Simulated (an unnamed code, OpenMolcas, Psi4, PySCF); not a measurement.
# What PBE and CCSDT(Q) cost for BCl

BCl has 2 atoms, and is taken here as neutral and with spin multiplicity 1. A run at the CCSDT(Q)/cc-pVTZ level (64 basis functions) needed 39 s in the unnamed code, on 1 thread of an Arm Neoverse N1.

Neighbour distances: B–Cl 1.70 Å. Single points, run with the unnamed code.

| Method | Basis | Energy (hartree) | Correlation energy (hartree) | Dipole (D) | Wall time | Hardware | Notes |
| --- | --- | --- | --- | --- | --- | --- | --- |
| PBE | cc-pVTZ (64 functions) | −484.77682 | – | – | 1.6 s | 1 thread, Arm Neoverse N1 | unrestricted |
| r²SCAN | cc-pVTZ (64 functions) | −484.95561 | – | 1.85 | 7.5 s | 1 thread, Arm Neoverse N1 | unrestricted; also forces |
| HF | cc-pVTZ (64 functions) | −484.15636 | – | – | 2.1 s | 1 thread, Arm Neoverse N1 | unrestricted |
| B3LYP | cc-pVTZ (64 functions) | −485.02693 | – | – | 1.7 s | 1 thread, Arm Neoverse N1 | unrestricted |
| BHLYP | cc-pVTZ (64 functions) | −484.99791 | – | – | 3.4 s | 1 thread, Arm Neoverse N1 | unrestricted |
| ωB97X-V | cc-pVTZ (64 functions) | −484.93284 | – | – | 7.5 s | 1 thread, Arm Neoverse N1 | unrestricted |
| B2PLYP | cc-pVTZ (64 functions) | −484.85560 | – | – | 5.0 s | 1 thread, Arm Neoverse N1 | 6 frozen orbitals; unrestricted |
| MP2 | 6-31++G** (42 functions) | −484.29977 | −0.18762 | – | 0.87 s | 1 thread, Arm Neoverse N1 | 6 frozen orbitals; unrestricted; no search from other starts; also forces |
| RPA@PBE | cc-pVTZ (64 functions) | −484.59366 | −0.45608 | – | 2.1 s | 1 thread, Arm Neoverse N1 | 6 frozen orbitals; unrestricted |
| MRCISD+Q(6,6) | def2-SVP (32 functions) | −484.19136 | – | – | 1.2 s | 1 thread, Arm Neoverse N1 | frozen core; no search from other starts |
| CCSD(T) | cc-pVTZ (64 functions) | −484.45795 | −0.30226 | – | 2.7 s | 1 thread, Arm Neoverse N1 | 6 frozen orbitals |
| CCSD(T) | def2-QZVPP (127 functions) | −484.48866 | −0.32688 | – | 5.0 s | 1 thread, Arm Neoverse V1 | 6 frozen orbitals |
| CCSDT | 6-31G (22 functions) | −484.17720 | −0.10975 | – | 0.63 s | 1 thread, Arm Neoverse V2 | 6 frozen orbitals; also forces |
| CCSDT(Q) | cc-pVTZ (64 functions) | −484.45953 | −0.30384 | – | 39 s | 1 thread, Arm Neoverse N1 | 6 frozen orbitals |
| CCSDTQ | 6-31G (22 functions) | −484.17737 | −0.10992 | – | 3.6 s | 1 thread, Arm Neoverse V2 | 6 frozen orbitals |
| CCSDTQ | cc-pVDZ (32 functions) | −484.36883 | −0.23245 | – | 3.3 s | 1 × NVIDIA H100 + 2 threads, AMD EPYC 7R13 (Zen 3) | 6 frozen orbitals |
| full CI | 6-31G (22 functions) | −484.17732 | – | – | 19 s | 1 thread, Arm Neoverse V2 | 6 frozen orbitals |

On like hardware and at like settings, full CI/6-31G took about 5.1 times as long as CCSDTQ/6-31G. ⟨S²⟩ of the unrestricted determinant reaches 0.17, against 0.00 for a pure spin state. CCSDT(Q)/cc-pVTZ lies 1.58 millihartree below CCSD(T)/cc-pVTZ. A busy host probably lengthened the run of CCSDTQ/cc-pVDZ.

Another geometry was used too. Neighbour distances: B–Cl 1.72 Å. Single points, computed with Psi4 1.11. Settings: def2-TZVPPD (88 functions). Each run used 1 thread of an Intel Xeon at 2.5 GHz (Skylake/Cascade Lake).

| Method | Energy (hartree) | Correlation energy (hartree) | HOMO–LUMO gap (eV) | Dipole (D) | Notes |
| --- | --- | --- | --- | --- | --- |
| PBE | −484.77237 | – | 3.30 | 1.69 |  |
| r²SCAN | −484.95053 | – | 3.79 | 1.70 |  |
| HSE06 | −484.83302 | – | 4.75 | 1.60 |  |
| B2PLYP | −484.84996 | – | – | – | 6 frozen orbitals; density fitting for correlation |
| MP2 | −484.40999 | −0.26119 | – | – | 6 frozen orbitals |
| MP3 | −484.43600 | −0.28721 | – | – | 6 frozen orbitals |
| CCSD(T) | −484.45385 | −0.30505 | – | – | 6 frozen orbitals |

MP2 gives 86 % of the correlation energy of CCSD(T).

Another geometry was used too. Neighbour distances: B–Cl 1.58 Å. Single points, run with PySCF 2.14.0. Settings: STO-6G (14 functions). Each one ran with 1 thread of an Arm Neoverse V1.

| Method | Energy (hartree) | Correlation energy (hartree) | HOMO–LUMO gap (eV) | Dipole (D) | Notes |
| --- | --- | --- | --- | --- | --- |
| PBE | −483.01954 | – | 3.25 | 1.05 |  |
| r²SCAN | −483.24207 | – | 3.92 | 1.00 |  |
| PBE0 | −483.08922 | – | 6.05 | 0.89 |  |
| B2PLYP | −483.05819 | – | – | – | 6 frozen orbitals |
| MP2 | −482.51715 | −0.03954 | – | – | 6 frozen orbitals |
| CISD | −482.53765 | −0.06004 | – | – | 6 frozen orbitals |
| CCSD(T) | −482.54111 | −0.06350 | – | – | 6 frozen orbitals |
| CCSDT(Q) | −482.54147 | −0.06386 | – | – | 6 frozen orbitals |

No ratio to PBE is drawn for the higher levels, because of a very short run. CCSDT(Q) lies 0.36 millihartree below CCSD(T).

Neighbour distances: B–Cl 1.72 Å. Single points, run with OpenMolcas 26.06. Each run used 1 thread of an Arm Neoverse V1.

| Method | Basis | Energy (hartree) | Correlation energy (hartree) | HOMO–LUMO gap (eV) | Dipole (D) | Notes |
| --- | --- | --- | --- | --- | --- | --- |
| PBE | def2-TZVPPD (88 functions) | −484.77237 | – | 3.30 | 1.69 | also forces |
| r²SCAN | def2-TZVPPD (88 functions) | −484.95060 | – | 3.79 | 1.70 | also forces |
| HF | def2-TZVPPD (88 functions) | −484.14879 | – | 11.71 | 1.45 | also forces |
| PBE0 | def2-TZVPPD (88 functions) | −484.81190 | – | 5.54 | 1.60 | also forces |
| B2PLYP | def2-TZVPPD (88 functions) | −484.84996 | – | – | – | 6 frozen orbitals |
| MP2 | def2-TZVPPD (88 functions) | −484.40999 | −0.26119 | – | – | 6 frozen orbitals |
| CISD | STO-3G (14 functions) | −478.91191 | −0.06096 | – | – | 6 frozen orbitals |
| CCSD(T) | def2-TZVPPD (88 functions) | −484.45385 | −0.30505 | – | – | 6 frozen orbitals |

MP2/def2-TZVPPD gives 86 % of the correlation energy of CCSD(T)/def2-TZVPPD.

The CCSDT(Q)/cc-pVTZ run was launched with `dft run in.yaml --threads 1 --pin off --events-out ev --progress --plain --max-ram 2393MiB`.

Times are wall-clock times, each measured once on a host shared with other jobs, which makes it rough. Other jobs may have used the GPU too. The unnamed code was a development build of December 2026, and later builds may differ in speed. Unless noted, its times include a search for a lower state from other starts. The results hold for the settings shown, and need not be converged.
